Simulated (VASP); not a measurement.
# Timings for RaBr2: PBE, HSE06 and more

The system is a crystal of composition RaBr2. A run at the HSE06 level (3 atoms, 4×4×4 k mesh) finished in 2.0 h in VASP, with 1 MPI rank on an AMD EPYC (Zen 5).

Cell: 3 atoms, space group R-3m, edges of 9.307 Å, angles of 32°, 67.13 Å³ per atom. Single points with forces and stress, computed with VASP 6.6.1. Settings: no spin polarisation. Hardware for each run: 1 MPI rank on an AMD EPYC (Zen 5).

| Method | Basis | k mesh | Gap (eV) | Pressure (GPa) | Largest force (eV/Å) | Wall time | Notes |
| --- | --- | --- | --- | --- | --- | --- | --- |
| PBE | PAW (Br, Ra_sv), 500 eV | 6×6×6 | 4.50 | 0.0 | 0.005 | 20 min | symmetry off |
| r²SCAN | PAW (Br, Ra_sv), 550 eV | 6×6×6 | 5.24 | −0.1 | 0.032 | 29 min |  |
| HSE06 | PAW (Br, Ra_sv), 400 eV | 4×4×4 | 5.62 | −0.2 | 0.056 | 2.0 h |  |

No ratio to PBE is drawn for r²SCAN or HSE06, since the runs differ in settings. The times of r²SCAN and HSE06 include a first step with PBE, which took 5.4 min and 1.8 min.

Each step of the HSE06 run was launched with `mpirun -np 1 vasp_std > vasp.out`.

Each time is the wall time of a single run on a host shared with other jobs, which makes it rough. Gaps are read on the k mesh, which can miss the band edges. The results hold for the settings shown, and need not be converged.
